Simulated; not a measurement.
# The cost of calculations on C2H8Ge2Si

C2H8Ge2Si (SMILES C#C[SiH]([GeH3])[GeH3]) has 13 atoms, and is taken here as neutral and with spin multiplicity 1. A run at the CCSD(T)/def2-SVP level (150 basis functions) took 1.9 min, on 2 threads of an AMD EPYC (Zen 3).

Neighbour distances include: Ge–Si 2.40 Å, Si–C 1.84 Å, C–C 1.22 Å, Ge–H 1.54 Å. Single points, computed with an electronic-structure code. Hardware for each run: 2 threads of an AMD EPYC (Zen 3).
- MP2 (def2-TZVPP, 312 functions; 25 frozen orbitals): 43 s; energy −4520.99396 hartree, correlation energy −0.95012 hartree
- CCSD(T) (def2-SVP, 150 functions; 25 frozen orbitals): 1.9 min; energy −4520.22005 hartree, correlation energy −0.89541 hartree

No ratio is drawn from the two times, since the runs differ in settings.

Another geometry was used too. Neighbour distances include: Ge–Si 2.35 Å, Si–C 1.85 Å, C–C 1.20 Å, Ge–H 1.50 Å. Single point, computed with an electronic-structure code. Settings: def2-SVP (150 functions); no search from other starts. r²SCAN-D4 took 6.6 s on 2 threads of an AMD EPYC (Zen 3). Result: energy −4523.69209 hartree, HOMO–LUMO gap 6.00 eV.

The CCSD(T)/def2-SVP run was launched with `dft run input.yaml --threads 2 --pin off --max-ram 5220MiB --events-out events.jsonl --progress --plain --runs-dir runs`.

Each time is the wall time of a single run on a shared host, where other jobs can slow it. The program was a development build of December 2026, and later builds may differ in speed. Unless noted, its times include a search for a lower state from other starts. Results belong to these settings; their convergence is not shown here.
